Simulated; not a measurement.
How long does PBE0 take for As7P?

As7P has 8 atoms, and is taken here with a charge of −1 and with spin multiplicity 2. A run at the PBE0-D4/def2-SVP level (242 basis functions) finished in 22 s, on 4 threads of an Intel Xeon Platinum 8581C (Emerald Rapids).

Neighbour distances: As–As 2.30 to 2.49 Å, As–P 2.33 to 2.37 Å. Single points, computed with an electronic-structure code. Settings: def2-SVP (242 functions); unrestricted; no search from other starts. Each one ran with 4 threads of an Intel Xeon Platinum 8581C (Emerald Rapids).

Method      Energy (hartree)  Wall time  Notes
PBE-D4      −15988.26605      8.5 s      started from an earlier run
PBE0-D4     −15988.71728      22 s
r²SCANh-D4  −15990.62936      31 s       started from an earlier run

No ratio to PBE-D4 is drawn for PBE0-D4 or r²SCANh-D4, because of different settings or a start from an earlier run. The highest filled level lies above zero in at least one run, where the extra charge is then held only by the finite basis.

The PBE0-D4 run was launched with:
    dft run in.yaml --threads 4 --pin off --events-out ev --progress --plain --max-ram 6963MiB

Each time is the wall time of a single run on a host shared with other jobs, which makes it rough. The program was a development build of December 2026, and later builds may differ in speed. Results belong to these settings; their convergence is not shown here.
